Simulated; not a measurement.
KScS2: results and run times by method

The system is a crystal of composition KScS2. A run at the G₀W₀@PBE level (4 atoms, 4×4×4 k mesh) finished in 20 min, on 2 threads of an Arm Neoverse V1.

Cell: 4 atoms, space group R-3m, edges of 7.583 Å, angles of 29.2°, 23.00 Å³ per atom. Single points, run with an electronic-structure code. Settings: no spin polarisation.

Method      Basis        k mesh  Gap (eV)  Pressure (GPa)  Largest force (eV/Å)  Wall time  Hardware                                                Notes
PBE         PAW, 420 eV  6×6×6   1.76      0.6             0.005                 2.0 s      4 threads, Arm Neoverse N1                              also forces and stress
r²SCAN      PAW, 500 eV  6×6×6   2.13      0.0             0.000                 4.6 s      2 threads, Intel Xeon Platinum 8488C (Sapphire Rapids)  also forces and stress
HSE06       PAW, 420 eV  4×4×4   2.82      0.0             0.070                 36 s       4 threads, Arm Neoverse N1                              also forces, stress and fields on a grid
HSE06       PAW, 420 eV  6×6×6   2.82      −0.1            0.067                 2.7 min    4 threads, AMD EPYC 7R43 (Zen 3)                        also forces, stress, bands on a path and fields on a grid
G₀W₀@HSE06  PAW, 420 eV  4×4×4   3.75      –               –                     11 min     2 threads, Arm Neoverse V1                              346 empty bands; screening to 140 eV; contour deformation
G₀W₀@LDA    PAW, 420 eV  4×4×4   3.25      –               –                     5.5 min    2 threads, Arm Neoverse V1                              346 empty bands; screening to 140 eV; contour deformation
G₀W₀@PBE    PAW, 420 eV  4×4×4   3.39      –               –                     20 min     2 threads, Arm Neoverse V1                              635 empty bands; screening to 210 eV; contour deformation
G₀W₀@PBE    PAW, 420 eV  4×4×4   3.41      –               –                     85 s       1 × NVIDIA H100 + 2 threads, AMD EPYC 7R13 (Zen 3)      978 empty bands; screening to 260 eV; contour deformation

No ratio to PBE is drawn for the higher levels, since the runs differ in hardware or settings. The gap is 1.06 eV wider with HSE06 (6×6×6 mesh) than with PBE. The 3.75 eV of G₀W₀@HSE06 is a quasiparticle gap; its starting point has 2.82 eV.

Starting cell: 4 atoms, space group R-3m, edges of 7.623 Å, angles of 29.2°, 23.29 Å³ per atom. Relaxations of cell and atoms, run with an electronic-structure code. Further output: fields on a grid. Settings: an 8×8×8 k mesh; no spin polarisation. Each one ran with 2 threads of an AMD EPYC 9R45 (Zen 5).

Method  Basis        Relaxed volume (Å³/atom)  Gap (eV)  Wall time
PBEsol  PAW, 420 eV  22.27                     1.63      5.3 s
r²SCAN  PAW, 500 eV  23.00                     2.13      13 s

No ratio is drawn from the two times, since the runs differ in settings.

The G₀W₀@PBE (CPU) run was launched with:
    dft run input.yaml --threads 2 --pin off --max-ram 3686MiB --backend cpu --events-out ev --progress --plain --runs-dir out

Times are wall-clock times, each measured once on a shared host, where other jobs can slow it. Other jobs may have used the GPU too. The program was a development build of December 2026, and later builds may differ in speed. Gaps are read on the k mesh, which can miss the band edges. Results belong to these settings; their convergence is not shown here.
